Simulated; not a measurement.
# How long does r²SCAN take for B2SiH4OF?

B2SiH4OF (SMILES FBBO[SiH2]) has 9 atoms, and is taken here as neutral and with spin multiplicity 2. A run at the r²SCAN-D4/def2-SVP level (94 basis functions) took 3.3 s, on 2 threads of an Arm Neoverse V2. Every run below took under ten seconds.

Neighbour distances include: Si–O 1.57 Å, B–F 1.35 Å, B–O 1.37 Å, B–B 1.65 Å. Single points, computed with an electronic-structure code. Settings: unrestricted. Hardware for each run: 2 threads of an Arm Neoverse V2.
- r²SCAN-D4 (def2-SVP, 94 functions; no search from other starts): 3.3 s; energy −516.27371 hartree
- HF (STO-3G, 33 functions): 0.22 s; energy −508.56764 hartree

No ratio is drawn from the two times, since the runs differ in settings.

The r²SCAN-D4/def2-SVP run was launched with `dft run input.yaml --threads 2 --pin off --max-ram 4350MiB --events-out events.jsonl --progress --plain --runs-dir runs`.

Times are wall-clock times, each measured once on a shared host, where other jobs can slow it. The times of the program are those of a development build of December 2026. Unless noted, its times include a search for a lower state from other starts. The results hold for the settings shown, and need not be converged.
